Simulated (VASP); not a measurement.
# How long does r²SCAN take for ZrAl23N24?

The system is a supercell of composition ZrAl23N24 with a charge of +1 per cell. A run at the r²SCAN level (48 atoms, 3×4×2 k mesh) needed 8.2 min in VASP, on one NVIDIA H100 GPU and 4 MPI ranks on an AMD EPYC 7R13 (Zen 3).

Cell: 48 atoms, edges of 9.339, 6.226 and 9.962 Å, angles of 90°, 90° and 120°, 10.45 Å³ per atom. Single points with forces and stress, run with VASP 6.6.1. Settings: a 3×4×2 k mesh; no spin polarisation.

| Method | Basis | Largest force (eV/Å) | Wall time | Hardware | Notes |
| --- | --- | --- | --- | --- | --- |
| PBE | PAW (Al, N, Zr_sv), 520 eV | 4.614 | 24 min | 1 MPI rank, Intel Xeon 6975P-C (Granite Rapids) | also fields on a grid |
| r²SCAN | PAW (Al, N, Zr_sv), 580 eV | 4.855 | 8.2 min | 1 × NVIDIA H100 + 4 MPI ranks, AMD EPYC 7R13 (Zen 3) | also field gradients |

No cost ratio is given, since the runs differ in hardware and settings. The forces show that the atoms are well away from equilibrium. The time of r²SCAN includes a first step with PBE, which took 3.5 min. A busy host probably lengthened the run of r²SCAN.

Each step of the r²SCAN run was launched with `mpirun -np 4 vasp_std > vasp.out`.

Each time is the wall time of a single run on a shared host, where other jobs can slow it. Other jobs may have used the GPU too. The results hold for the settings shown, and need not be converged.
